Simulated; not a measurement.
# The cost of calculations on CsNbN2

The system is a crystal of composition CsNbN2. A run at the HSE06 level (8 atoms, 4×4×4 k mesh) needed 2.1 min, on 4 threads of an Arm Neoverse V1. Every run below took under five minutes.

Cell: 8 atoms, space group Fd-3m, edges of 6.289 Å, angles of 60°, 21.99 Å³ per atom. Single points with forces and stress, computed with an electronic-structure code. Settings: no spin polarisation.

| Method | Basis | k mesh | Gap (eV) | Pressure (GPa) | Wall time | Hardware | Notes |
| --- | --- | --- | --- | --- | --- | --- | --- |
| PBE | PAW, 420 eV | 6×6×6 | 1.70 | 1.7 | 4.6 s | 4 threads, Arm Neoverse V1 | also bands on a path |
| r²SCAN | PAW, 500 eV | 4×4×4 | 2.00 | 0.0 | 5.6 s | 2 threads, Arm Neoverse V1 |  |
| HSE06 | PAW, 420 eV | 4×4×4 | 2.57 | −1.0 | 2.1 min | 4 threads, Arm Neoverse V1 | also bands on a path |
| PBE0 | PAW, 420 eV | 4×4×4 | 3.25 | −1.1 | 2.2 min | 4 threads, Arm Neoverse V1 | also bands on a path |

No ratio to PBE is drawn for r²SCAN, HSE06 or PBE0, since the runs differ in hardware or settings.

Starting cell: 8 atoms, space group Fd-3m, edges of 6.326 Å, angles of 60°, 22.38 Å³ per atom. Relaxation of cell and atoms, computed with an electronic-structure code. Further output: fields on a grid. Settings: plane waves to 500 eV with PAW; a 4×4×4 k mesh; no spin polarisation. r²SCAN took 8.3 s on 4 threads of an Arm Neoverse V1. Result: relaxed volume 21.99 Å³/atom, gap 2.00 eV.

The HSE06 run was launched with `dft run input.yaml --threads 4 --pin off --max-ram 5529MiB --backend cpu --events-out ev --progress --plain --runs-dir out`.

Each time is the wall time of a single run on a shared host, where other jobs can slow it. The program was a development build of December 2026, and later builds may differ in speed. Gaps are read on the k mesh, which can miss the band edges. The results hold for the settings shown, and need not be converged.
